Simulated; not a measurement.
CH4Cl2SeSn at 8 levels of theory: results, times and hardware

CH4Cl2SeSn has 9 atoms, and is taken here with a charge of +1 and with spin multiplicity 2. A run at the CCSD(T)/def2-TZVPP level (269 basis functions) needed 38 s, on one NVIDIA H100 GPU and 2 threads of an AMD EPYC 7R13 (Zen 3).

Neighbour distances include: Sn–Se 2.49 Å, Sn–Cl 2.32 Å, C–Se 1.96 Å, Sn–H 1.70 Å. Single points, computed with an electronic-structure code. Settings: unrestricted; core potential.

Method     Basis                       Energy (hartree)  Correlation energy (hartree)  Wall time  Hardware                                            Notes
PBE-D4     def2-TZVPP (269 functions)  −3575.81479       –                             22 s       2 threads, AMD EPYC 7R13 (Zen 3)
r²SCAN-D4  def2-TZVPP (269 functions)  −3576.58738       –                             37 s       2 threads, AMD EPYC 7R13 (Zen 3)
B3LYP-D4   def2-TZVPP (269 functions)  −3576.75097       –                             44 s       2 threads, AMD EPYC 7R13 (Zen 3)
PBE0-D4    def2-TZVPP (269 functions)  −3575.97689       –                             24 s       2 threads, AMD EPYC 7R13 (Zen 3)
ωB97M-V    def2-TZVPP (269 functions)  −3576.34229       –                             54 s       2 threads, AMD EPYC 7R13 (Zen 3)
B2PLYP     def2-TZVPP (269 functions)  −3575.70796       –                             44 s       2 threads, AMD EPYC 7R13 (Zen 3)                    24 frozen orbitals
MP2        def2-QZVPP (488 functions)  −3574.00357       −1.66991                      15 s       1 × NVIDIA H100 + 2 threads, AMD EPYC 7R13 (Zen 3)  24 frozen orbitals
CCSD(T)    def2-TZVPP (269 functions)  −3573.45313       −1.19743                      38 s       1 × NVIDIA H100 + 2 threads, AMD EPYC 7R13 (Zen 3)  24 frozen orbitals

No ratio to PBE-D4/def2-TZVPP is drawn for the higher levels, because of different hardware or settings or searches for a lower state.

The CCSD(T)/def2-TZVPP run was launched with:
    dft run in.yaml --threads 2 --pin off --events-out ev --progress --plain --max-ram 32768MiB --backend cuda --devices 0, --max-vram 18GiB

Each time is the wall time of a single run on a shared host, where other jobs can slow it. Other jobs may have used the GPU too. The times of the program are those of a development build of December 2026. Unless noted, its times include a search for a lower state from other starts. Results belong to these settings; their convergence is not shown here.
